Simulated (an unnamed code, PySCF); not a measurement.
# How long does CCSD(T) take for C4H12FGaN2?

C4H12FGaN2 (SMILES C[N](C)[Ga]([F])[N](C)C) has 20 atoms, and is taken here as neutral and with spin multiplicity 1. A run at the CCSD(T)/def2-TZVPP level (433 basis functions) took 2.5 min in the unnamed code, on one NVIDIA H100 GPU and 4 threads of an AMD EPYC 7R13 (Zen 3).

Neighbour distances: Ga–F 1.77 Å, Ga–N 1.81 Å, C–N 1.44 Å, C–H 1.09 to 1.10 Å. Single points, computed with the unnamed code. Hardware for each run: one NVIDIA H100 GPU and 4 threads of an AMD EPYC 7R13 (Zen 3).

| Method | Basis | Energy (hartree) | Correlation energy (hartree) | HOMO–LUMO gap (eV) | Dipole (D) | Wall time | Notes |
| --- | --- | --- | --- | --- | --- | --- | --- |
| BLYP-D4 | def2-TZVPP (433 functions) | −2294.01882 | – | 3.72 | – | 8.0 s |  |
| revPBE-D4 | def2-TZVPP (433 functions) | −2293.83847 | – | 3.86 | – | 4.5 s |  |
| B97M-V | def2-TZVPP (433 functions) | −2293.63092 | – | 4.19 | – | 7.5 s |  |
| r²SCAN-D4 | def2-TZVPP (433 functions) | −2293.84602 | – | 4.29 | 2.56 | 9.5 s | also forces |
| HSE06-D4 | def2-TZVPP (433 functions) | −2293.37421 | – | 5.24 | – | 5.5 s |  |
| PBE0-D4 | def2-TZVPP (433 functions) | −2293.39531 | – | 6.02 | – | 6.0 s |  |
| r²SCAN0-D4 | def2-TZVPP (433 functions) | −2293.77956 | – | 6.35 | – | 6.0 s |  |
| B2PLYP | def2-TZVPP (433 functions) | −2293.40074 | – | – | – | 6.0 s | 16 frozen orbitals |
| MP2 | def2-QZVPP (848 functions) | −2292.25375 | −1.95066 | – | – | 12 s | 16 frozen orbitals |
| RPA@PBE | def2-TZVPP (433 functions) | −2292.70382 | −2.56728 | – | – | 9.0 s | 16 frozen orbitals |
| CCSD(T) | def2-TZVPP (433 functions) | −2291.96310 | −1.71832 | – | – | 2.5 min | 16 frozen orbitals |

No ratio to BLYP-D4/def2-TZVPP is drawn for the higher levels, because of different settings or a GPU on a shared host.

Another geometry was used too. Neighbour distances: Ga–F 1.76 Å, Ga–N 1.81 Å, C–N 1.44 Å, C–H 1.10 to 1.11 Å. Single points, run with PySCF 2.14.0. Settings: def2-TZVPP (433 functions); density fitting. Each one ran with 4 threads of an AMD EPYC 9R45 (Zen 5).

| Method | Energy (hartree) | HOMO–LUMO gap (eV) | Dipole (D) | Notes |
| --- | --- | --- | --- | --- |
| PBE-D4 | −2293.32438 | 3.75 | 2.45 |  |
| r²SCAN-D4 | −2293.84546 | 4.27 | 2.51 |  |
| PBE0-D4 | −2293.39471 | 6.00 | 2.53 |  |
| PBE-QIDH | −2292.89136 | – | – | 21 frozen orbitals |

The CCSD(T)/def2-TZVPP run was launched with `dft run in.yaml --threads 4 --pin off --events-out ev --progress --plain --max-ram 66560MiB --backend cuda --devices 0, --max-vram 37GiB`.

Each time is the wall time of a single run on a shared host, where other jobs can slow it. Other jobs may have used the GPU too. The unnamed code was a development build of December 2026, and later builds may differ in speed. Unless noted, its times include a search for a lower state from other starts. Results belong to these settings; their convergence is not shown here.
